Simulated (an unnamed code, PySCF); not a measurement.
# What r²SCAN cost for C5H7BF2O

C5H7BF2O (SMILES O=C1CCC1CB(F)F) has 16 atoms, and is taken here as neutral and with spin multiplicity 1.

Neighbour distances include: C–O 1.20 Å, B–F 1.32 Å, C–C 1.51 to 1.55 Å, B–C 1.58 Å. Single points, computed with the unnamed code. Each one ran with 4 threads of an Arm Neoverse V1.
- r²SCAN-D4 (def2-SVP, 161 functions; no search from other starts): 2.4 s; energy −493.98803 hartree
- HF (STO-3G, 52 functions): 0.26 s; energy −485.51222 hartree

No cost ratio is given, since the runs differ in settings.

Neighbour distances include: C–O 1.20 Å, B–F 1.32 Å, C–C 1.51 to 1.55 Å, B–C 1.58 Å. NMR calculation with field gradients and fields on a grid, computed with PySCF 2.14.0 (with in-house routines). Settings: pcSseg-1 (188 functions); density fitting; PBE0. Result: mean C shielding 115.5 ppm, mean H shielding 29.36 ppm, HOMO–LUMO gap 6.44 eV.

The r²SCAN-D4/def2-SVP run was launched with `dft run input.yaml --threads 4 --pin off --max-ram 7830MiB --events-out events.jsonl --progress --plain --runs-dir runs`.

Each time is the wall time of a single run on a host shared with other jobs, which makes it rough. The unnamed code was a development build of December 2026, and later builds may differ in speed. Unless noted, its times include a search for a lower state from other starts. The results hold for the settings shown, and need not be converged.
